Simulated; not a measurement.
# How long does B2PLYP take for C7H6O?

C7H6O (SMILES [CH2]c1cccc([O])c1) has 14 atoms, and is taken here as neutral and with spin multiplicity 3, which need not be its ground state. A run at the B2PLYP/def2-TZVPPD level needed 34 s, on 8 threads of an Intel Xeon Platinum 8259CL (Cascade Lake). Every run below took under a minute.

Neighbour distances: C–O 1.24 Å, C–C 1.37 to 1.45 Å, C–H 1.08 Å. Single points, computed with an electronic-structure code. Settings: def2-TZVPPD; unrestricted. Each one ran with 8 threads of an Intel Xeon Platinum 8259CL (Cascade Lake).

| Method | Energy (hartree) | Wall time | Notes |
| --- | --- | --- | --- |
| LDA | −342.59171 | 13 s |  |
| PBE-D4 | −345.21165 | 13 s |  |
| r²SCAN-D4 | −345.44498 | 30 s |  |
| B3LYP-D4 | −345.65761 | 25 s |  |
| PBE0-D4 | −345.23478 | 24 s |  |
| ωB97M-V | −345.49312 | 52 s |  |
| B2PLYP | −345.33409 | 34 s | 8 frozen orbitals |

No ratio to PBE-D4 is drawn for the higher levels, because of searches for a lower state. ⟨S²⟩ of the unrestricted determinant reaches 2.20, against 2.00 for a pure spin state.

The B2PLYP run was launched with `dft run input.yaml --threads 8 --pin off --max-ram 22528MiB --backend cpu --events-out ev --progress --plain --runs-dir out`.

Each time is the wall time of a single run on a shared host, where other jobs can slow it. The program was a development build of December 2026, and later builds may differ in speed. Unless noted, its times include a search for a lower state from other starts. The results hold for the settings shown, and need not be converged.
